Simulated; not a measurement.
# The cost of calculations on C3H4BLi

C3H4BLi has 9 atoms, and is taken here as neutral and with spin multiplicity 1. A run at the r²SCAN-D4/def2-SVP level (85 basis functions) finished in 5.1 s, on 2 threads of an AMD EPYC (Zen 3).

Neighbour distances include: C–C 1.38 to 1.50 Å, B–C 1.53 to 1.80 Å, Li–C 1.88 Å, C–H 1.09 Å. Single points, run with an electronic-structure code. Each run used 2 threads of an AMD EPYC (Zen 3).

| Method | Basis | Energy (hartree) | Wall time | Notes |
| --- | --- | --- | --- | --- |
| r²SCAN-D4 | def2-SVP (85 functions) | −148.80444 | 5.1 s | no search from other starts |
| HF | STO-3G (29 functions) | −146.14006 | 0.77 s |  |

No ratio is drawn from the two times, since the runs differ in settings.

The r²SCAN-D4/def2-SVP run was launched with `dft run input.yaml --threads 2 --pin off --max-ram 4350MiB --events-out events.jsonl --progress --plain --runs-dir runs`.

Each time is the wall time of a single run on a host shared with other jobs, which makes it rough. The program was a development build of December 2026, and later builds may differ in speed. Unless noted, its times include a search for a lower state from other starts. The results hold for the settings shown, and need not be converged.
